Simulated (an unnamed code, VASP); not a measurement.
# The cost of calculations on KAg2AsO4

The system is a crystal of composition KAg2AsO4. A run at the PBE0 level (8 atoms, 3×3×3 k mesh) took 50 min in VASP, with 1 MPI rank on an Intel Xeon Platinum 8375C (Ice Lake).

Starting cell: 8 atoms, space group I-42m, edges of 5.474 Å, angles of 114.7°, 114.7° and 99.4°, 15.42 Å³ per atom. Relaxations of cell and atoms, run with the unnamed code. Settings: no spin polarisation.
- PBE (plane waves to 420 eV with PAW; 4×4×4 mesh): relaxed volume 16.08 Å³/atom, gap 0.23 eV
- r²SCAN (plane waves to 500 eV with PAW (an earlier set); 6×6×6 mesh): relaxed volume 15.28 Å³/atom, gap 0.66 eV

Another cell: 8 atoms, space group I-42m, edges of 5.451 Å, angles of 114.7°, 114.7° and 99.4°, 15.23 Å³ per atom. Single point with forces and stress, computed with VASP 6.6.1. Settings: plane waves to 520 eV with PAW (Ag, As, K_sv, O); a 3×3×3 k mesh; no spin polarisation. PBE0 took 50 min with 1 MPI rank on an Intel Xeon Platinum 8375C (Ice Lake). Result: gap 2.81 eV, pressure 2.8 GPa, largest force 0.337 eV/Å.

The time of PBE0 includes a first step with PBE, which took 40 s.

Each step of the PBE0 run was launched with `mpirun -np 1 vasp_std > vasp.out`.

Each time is the wall time of a single run on a host shared with other jobs, which makes it rough. The unnamed code was a development build of December 2026. Gaps are read on the k mesh, which can miss the band edges. Results belong to these settings; their convergence is not shown here.
